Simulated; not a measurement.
# The cost of calculations on WH6O2

WH6O2 has 9 atoms, and is taken here as neutral and with spin multiplicity 1. A geometry optimisation at the B3LYP-D4/def2-SVP level (90 basis functions) needed 59 s, on 1 thread of an Arm Neoverse V2. Every run below took under a minute.

Neighbour distances at the start: W–O 1.94 Å, W–H 1.72 Å, O–H 1.01 Å. Geometry optimisations, computed with an electronic-structure code. Settings: def2-SVP (90 functions); core potential.

| Method | Energy (hartree) | Dipole (D) | Wall time | Hardware |
| --- | --- | --- | --- | --- |
| PBE | −220.90895 | 1.66 | 20 s | 2 threads, Intel Xeon Platinum 8375C (Ice Lake) |
| B3LYP-D4 | −221.06429 | 1.68 | 59 s | 1 thread, Arm Neoverse V2 |

No ratio is drawn from the two times, since the runs differ in hardware.

The B3LYP-D4 run was launched with `dft run input.yaml --threads 1 --pin off --max-ram 2048MiB --backend cpu --events-out ev --progress --plain --runs-dir out`.

Each time is the wall time of a single run on a host shared with other jobs, which makes it rough. The program was a development build of December 2026, and later builds may differ in speed. Unless noted, its times include a search for a lower state from other starts. Results belong to these settings; their convergence is not shown here.
